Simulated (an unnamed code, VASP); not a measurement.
# Timings for PtH: r²SCAN

The system is a crystal of composition PtH. A relaxation of cell and atoms at the r²SCAN level (2 atoms, 8×8×8 k mesh) finished in 2.4 s in the unnamed code, on 2 threads of an Intel Xeon 6975P-C (Granite Rapids).

Starting cell: 2 atoms, space group Fm-3m, edges of 2.786 Å, angles of 60°, 7.64 Å³ per atom. Relaxation of cell and atoms, computed with the unnamed code. Settings: plane waves to 500 eV with PAW; an 8×8×8 k mesh; no spin polarisation. r²SCAN took 2.4 s on 2 threads of an Intel Xeon 6975P-C (Granite Rapids). Result: relaxed volume 9.07 Å³/atom, no gap.

Another cell: 2 atoms, space group Fm-3m, edges of 2.914 Å, angles of 60°, 8.75 Å³ per atom. Single point, run with VASP 6.6.1. Settings: plane waves to 500 eV with PAW (H, Pt); a 7×7×7 k mesh; no spin polarisation; PBE. Result: no gap, pressure 13.4 GPa.

A busy host probably lengthened the run of PBE.

The r²SCAN run was launched with `dft run input.yaml --threads 2 --pin off --max-ram 5120MiB --backend cpu --events-out ev --progress --plain --runs-dir out`.

Times are wall-clock times, each measured once on a shared host, where other jobs can slow it. The unnamed code was a development build of December 2026, and later builds may differ in speed. Results belong to these settings; their convergence is not shown here.
